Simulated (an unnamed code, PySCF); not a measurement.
# Si3H7F at 13 levels of theory: results, times and hardware

Si3H7F (SMILES F[SiH]([SiH3])[SiH3]) has 11 atoms, and is taken here as neutral and with spin multiplicity 1. A run at the CCSD(T)/def2-TZVPP level (255 basis functions) finished in 80 s in the unnamed code, on 4 threads of an Arm Neoverse V2.

Neighbour distances: Si–Si 2.34 Å, Si–F 1.61 Å, Si–H 1.49 Å. Single points, computed with the unnamed code. Each run used 4 threads of an Arm Neoverse V2.

| Method | Basis | Energy (hartree) | Correlation energy (hartree) | HOMO–LUMO gap (eV) | Dipole (D) | Wall time | Notes |
| --- | --- | --- | --- | --- | --- | --- | --- |
| LDA | def2-TZVPP (255 functions) | −968.46520 | – | 4.86 | – | 1.0 s |  |
| BLYP-D4 | def2-TZVPP (255 functions) | −972.63555 | – | 5.02 | – | 1.6 s |  |
| B97M-V | def2-TZVPP (255 functions) | −972.39145 | – | 5.40 | – | 8.0 s |  |
| r²SCAN-D4 | def2-TZVPP (255 functions) | −972.52552 | – | 5.47 | 1.08 | 3.6 s | also forces |
| HSE06-D4 | def2-TZVPP (255 functions) | −972.16228 | – | 6.16 | – | 2.7 s |  |
| LC-ωPBE | def2-TZVPP (255 functions) | −972.32398 | – | 11.63 | – | 2.0 s |  |
| PBE0-D4 | def2-TZVPP (255 functions) | −972.18748 | – | 6.92 | – | 2.3 s |  |
| PBE-QIDH | def2-TZVPP (255 functions) | −971.91246 | – | – | – | 4.0 s | 16 frozen orbitals |
| MP2 | def2-QZVPP (477 functions) | −971.15189 | −0.67934 | – | – | 16 s | 16 frozen orbitals |
| RPA@PBE | def2-TZVPP (255 functions) | −971.51138 | −1.13722 | – | – | 3.9 s | 16 frozen orbitals |
| CCSD(T) | def2-TZVPP (255 functions) | −971.15181 | −0.71128 | – | – | 80 s | 16 frozen orbitals |

With matching settings and hardware, PBE-QIDH/def2-TZVPP took about 4.0 times as long as LDA/def2-TZVPP, RPA@PBE/def2-TZVPP about 3.9 times and CCSD(T)/def2-TZVPP about 80 times. No ratio to LDA/def2-TZVPP is drawn for r²SCAN-D4/def2-TZVPP or MP2/def2-QZVPP, since the runs differ in settings.

Another geometry was used too. Neighbour distances: Si–Si 2.32 Å, Si–F 1.63 Å, Si–H 1.47 Å. NMR calculations, run with PySCF 2.14.0 (with in-house routines). Settings: density fitting. Each run used 1 thread of an Arm Neoverse V1.

| Method | Basis | Mean H shielding (ppm) | HOMO–LUMO gap (eV) | Notes |
| --- | --- | --- | --- | --- |
| BP86 | cc-pVTZ (230 functions) | 27.60 | 5.14 | continuum solvent, chloroform |
| PBE0 | pcSseg-1 (124 functions) | 27.76 | 7.20 | also field gradients |

The CCSD(T)/def2-TZVPP run was launched with `dft run in.yaml --threads 4 --pin off --events-out ev --progress --plain --max-ram 10444MiB`.

Each time is the wall time of a single run on a shared host, where other jobs can slow it. The times of the unnamed code are those of a development build of December 2026. Unless noted, its times include a search for a lower state from other starts. Results belong to these settings; their convergence is not shown here.
